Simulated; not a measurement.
# How long does r²SCAN take for C5H6BrClO?

C5H6BrClO (SMILES CC(CBr)C(Cl)=C=O) has 14 atoms, and is taken here as neutral and with spin multiplicity 1. A run at the r²SCAN-D4/def2-SVP level (164 basis functions) finished in 2.2 s, on 4 threads of an Arm Neoverse V2.

Neighbour distances include: C–Br 1.95 Å, C–Cl 1.76 Å, C–O 1.16 Å, C–C 1.30 to 1.53 Å. Single points, computed with an electronic-structure code. Hardware for each run: 4 threads of an Arm Neoverse V2.

| Method | Basis | Energy (hartree) | Wall time | Notes |
| --- | --- | --- | --- | --- |
| r²SCAN-D4 | def2-SVP (164 functions) | −3302.84304 | 2.2 s | no search from other starts |
| HF | STO-3G (63 functions) | −3263.54953 | 0.30 s |  |

No ratio is drawn from the two times, since the runs differ in settings.

The r²SCAN-D4/def2-SVP run was launched with `dft run input.yaml --threads 4 --pin off --max-ram 7830MiB --events-out events.jsonl --progress --plain --runs-dir runs`.

Each time is the wall time of a single run on a host shared with other jobs, which makes it rough. The program was a development build of December 2026, and later builds may differ in speed. Unless noted, its times include a search for a lower state from other starts. The results hold for the settings shown, and need not be converged.
